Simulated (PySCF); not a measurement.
# C6H9NO2: results and run times by method

C6H9NO2 (SMILES [H]N=CC1CCCOC1=O) has 18 atoms, and is taken here as neutral and with spin multiplicity 1. An NMR calculation at the PBE0/pcSseg-1 level (198 basis functions) needed 34 s in PySCF, on 1 thread of an Arm Neoverse V2. Every run below took under five minutes.

Neighbour distances include: C–O 1.21 to 1.42 Å, C–N 1.24 Å, C–C 1.52 to 1.53 Å, N–H 1.02 Å. NMR calculations, run with PySCF 2.14.0 (with in-house routines). Settings: density fitting. Each run used 1 thread of an Arm Neoverse V2.

| Method | Basis | Mean C shielding (ppm) | Mean H shielding (ppm) | HOMO–LUMO gap (eV) | Wall time | Notes |
| --- | --- | --- | --- | --- | --- | --- |
| CAM-B3LYP | ANO-RCC-VDZP (171 functions) | 105.5 | 27.40 | 8.93 | 66 s |  |
| PBE0 | pcSseg-1 (198 functions) | 102.2 | 27.29 | 6.79 | 34 s | also field gradients and fields on a grid |

No cost ratio is given, since the runs differ in settings.

Times are wall-clock times, each measured once on a shared host, where other jobs can slow it. The results hold for the settings shown, and need not be converged.
